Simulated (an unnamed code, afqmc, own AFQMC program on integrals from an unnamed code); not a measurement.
# C2H6ClO2Ti at 9 levels of theory: results, times and hardware

C2H6ClO2Ti has 12 atoms, and is taken here as neutral and with spin multiplicity 2. A run at the CCSD(T)/def2-TZVPP level (314 basis functions) needed 92 s in the unnamed code, on one NVIDIA H100 GPU and 1 thread of an AMD EPYC 7R13 (Zen 3).

Neighbour distances: Ti–Cl 2.24 Å, Ti–O 1.76 to 1.77 Å, C–O 1.38 Å, C–H 1.10 Å. Single points, computed with the unnamed code. Settings: unrestricted. Each one ran with one NVIDIA H100 GPU and 1 thread of an AMD EPYC 7R13 (Zen 3).

| Method | Basis | Energy (hartree) | Correlation energy (hartree) | Wall time | Notes |
| --- | --- | --- | --- | --- | --- |
| PBE | def2-TZVP (242 functions) | −1539.53049 | – | 8.5 s |  |
| r²SCAN | def2-TZVP (242 functions) | −1540.02523 | – | 8.5 s |  |
| B3LYP | def2-TZVP (242 functions) | −1540.24452 | – | 10 s |  |
| PBE0 | def2-TZVP (242 functions) | −1539.58823 | – | 14 s |  |
| ωB97M-V | def2-TZVP (242 functions) | −1540.02342 | – | 27 s |  |
| B2PLYP | def2-TZVP (242 functions) | −1539.64472 | – | 16 s | 18 frozen orbitals |
| MP2 | def2-QZVPP (571 functions) | −1538.40517 | −1.20160 | 15 s | 18 frozen orbitals |
| CCSD(T) | def2-TZVPP (314 functions) | −1538.37522 | −1.21090 | 92 s | 18 frozen orbitals |

No ratio to PBE/def2-TZVP is drawn for the higher levels, because of different settings or searches for a lower state.

The geometry is the same as above. Single point, computed with afqmc (an in-house AFQMC program). Settings: def2-SVP (135 functions); unrestricted; 37 correlated electrons; integrals made beforehand; AFQMC/CISD (phaseless, with the CISD trial state; statistical error 0.76 millihartree) on one NVIDIA H100 GPU and 2 threads of an AMD EPYC 7R13 (Zen 3). Result: energy −1537.57671 hartree.

The CCSD(T)/def2-TZVPP run was launched with `dft run in.yaml --threads 1 --pin off --events-out ev --progress --plain --max-ram 16896MiB --backend cuda --devices 0, --max-vram 18GiB`.

Each time is the wall time of a single run on a shared host, where other jobs can slow it. Other jobs may have used the GPU too. The unnamed code was a development build of December 2026, and later builds may differ in speed. Unless noted, its times include a search for a lower state from other starts. Results belong to these settings; their convergence is not shown here.
